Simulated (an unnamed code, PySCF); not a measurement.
C3H8GeO at 6 levels of theory: results, times and hardware

C3H8GeO (SMILES C=[CH][GeH2][O]C) has 13 atoms, and is taken here as neutral and with spin multiplicity 1. An NMR calculation at the B3LYP/pcSseg-1 level (149 basis functions) finished in 21 s in PySCF, on 1 thread of an Arm Neoverse N1.

Neighbour distances include: Ge–O 1.79 Å, Ge–C 1.94 Å, C–O 1.40 Å, C–C 1.34 Å. NMR calculations, run with PySCF 2.14.0 (with in-house routines). Settings: pcSseg-1 (149 functions); density fitting. Hardware for each run: 1 thread of an Arm Neoverse N1.

Method   Mean C shielding (ppm)  Mean H shielding (ppm)  HOMO–LUMO gap (eV)  Wall time
LDA      60.7                    25.59                   4.24                26 s
PBE      65.6                    26.13                   4.38                31 s
B3LYP    64.2                    26.45                   6.48                21 s
PBE0     69.8                    26.29                   6.93                21 s
ωB97X-D  69.8                    26.45                   10.66               29 s

On like hardware and at like settings, PBE0 took about 0.68 times as long as PBE. A ratio under one can come from fewer iterations or a quieter host.

Another geometry was used too. Neighbour distances include: Ge–O 1.76 Å, Ge–C 1.96 Å, C–O 1.41 Å, C–C 1.32 Å. Single point, computed with the unnamed code. Settings: def2-SVP (128 functions); no search from other starts. r²SCAN-D4 result: energy −2270.80133 hartree.

The r²SCAN-D4/def2-SVP run was launched with:
    dft run input.yaml --threads 2 --pin off --max-ram 4350MiB --events-out events.jsonl --progress --plain --runs-dir runs

Each time is the wall time of a single run on a host shared with other jobs, which makes it rough. Results belong to these settings; their convergence is not shown here.
